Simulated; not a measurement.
# How long does r²SCAN take for C2H3CaP?

C2H3CaP (SMILES C1=[C]2[CaH-][PH+]12) has 7 atoms, and is taken here as neutral and with spin multiplicity 1. A run at the r²SCAN-D4/def2-SVP level (85 basis functions) took 2.0 s, on 2 threads of an Arm Neoverse V1. Every run below took under ten seconds.

Neighbour distances include: Ca–P 2.65 Å, Ca–C 2.28 Å, C–P 1.82 to 2.01 Å, C–C 1.29 Å. Single points, run with an electronic-structure code. Hardware for each run: 2 threads of an Arm Neoverse V1.

| Method | Basis | Energy (hartree) | Wall time | Notes |
| --- | --- | --- | --- | --- |
| r²SCAN-D4 | def2-SVP (85 functions) | −1096.48026 | 2.0 s | no search from other starts |
| HF | STO-3G (35 functions) | −1083.22025 | 0.16 s |  |

No ratio is drawn from the two times, since the runs differ in settings.

The r²SCAN-D4/def2-SVP run was launched with `dft run input.yaml --threads 2 --pin off --max-ram 4350MiB --events-out events.jsonl --progress --plain --runs-dir runs`.

Each time is the wall time of a single run on a host shared with other jobs, which makes it rough. The times of the program are those of a development build of December 2026. Unless noted, its times include a search for a lower state from other starts. The results hold for the settings shown, and need not be converged.
